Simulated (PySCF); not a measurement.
# C4H7NSi at 3 levels of theory: results, times and hardware

C4H7NSi (SMILES C=CC[SiH2]C#N) has 13 atoms, and is taken here as neutral and with spin multiplicity 1. An NMR calculation at the PBE0/pcSseg-1 level (144 basis functions) finished in 10 s in PySCF, on 1 thread of an Arm Neoverse V2. Every run below took under a minute.

Neighbour distances include: Si–C 1.87 to 1.91 Å, C–N 1.15 Å, C–C 1.32 to 1.49 Å, Si–H 1.46 to 1.47 Å. NMR calculations, computed with PySCF 2.14.0 (with in-house routines). Settings: density fitting. Hardware for each run: 1 thread of an Arm Neoverse V2.
- HCTH407 (aug-cc-pVDZ, 205 functions; also field gradients): 19 s; mean C shielding 99.6 ppm, mean H shielding 27.46 ppm, HOMO–LUMO gap 5.07 eV
- KT3 (ANO-RCC-VDZP, 123 functions): 31 s; mean C shielding 97.4 ppm, mean H shielding 27.61 ppm, HOMO–LUMO gap 5.11 eV
- PBE0 (pcSseg-1, 144 functions; also field gradients): 10 s; mean C shielding 84.2 ppm, mean H shielding 27.44 ppm, HOMO–LUMO gap 7.18 eV

No ratio to HCTH407/aug-cc-pVDZ is drawn for PBE0/pcSseg-1, since the runs differ in settings.

Times are wall-clock times, each measured once on a shared host, where other jobs can slow it. Results belong to these settings; their convergence is not shown here.
